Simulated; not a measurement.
# What r²SCAN and CCSD(T) cost for CBFN

CBFN (SMILES N#C[B+]F) has 4 atoms, and is taken here with a charge of +1 and with spin multiplicity 1. A run at the CCSD(T)/def2-TZVPP level (124 basis functions) finished in 13 s, on 1 thread of an Intel Xeon at 2.5 GHz (Skylake/Cascade Lake). Every run below took under a minute.

Neighbour distances: B–F 1.23 Å, C–N 1.17 Å, B–C 1.45 Å. Single points, computed with an electronic-structure code. Hardware for each run: 1 thread of an Intel Xeon at 2.5 GHz (Skylake/Cascade Lake).
- PBE0 (def2-TZVPD, 151 functions; also forces): 6.9 s; energy −217.03456 hartree, HOMO–LUMO gap 7.49 eV
- CCSD(T) (def2-TZVPP, 124 functions; 4 frozen orbitals): 13 s; energy −216.88193 hartree, correlation energy −0.67920 hartree

No ratio is drawn from the two times, since the runs differ in settings.

Another geometry was used too. Neighbour distances: B–F 1.21 Å, C–N 1.15 Å, B–C 1.47 Å. Single point, computed with an electronic-structure code. Settings: def2-SVP (56 functions); no search from other starts. r²SCAN-D4 took 2.0 s on 1 thread of an Intel Xeon at 2.5 GHz (Skylake/Cascade Lake). Result: energy −216.90752 hartree.

The CCSD(T)/def2-TZVPP run was launched with `dft run input.yaml --threads 1 --pin off --max-ram 2610MiB --events-out events.jsonl --progress --plain --runs-dir runs`.

Each time is the wall time of a single run on a shared host, where other jobs can slow it. The program was a development build of December 2026, and later builds may differ in speed. Unless noted, its times include a search for a lower state from other starts. Results belong to these settings; their convergence is not shown here.
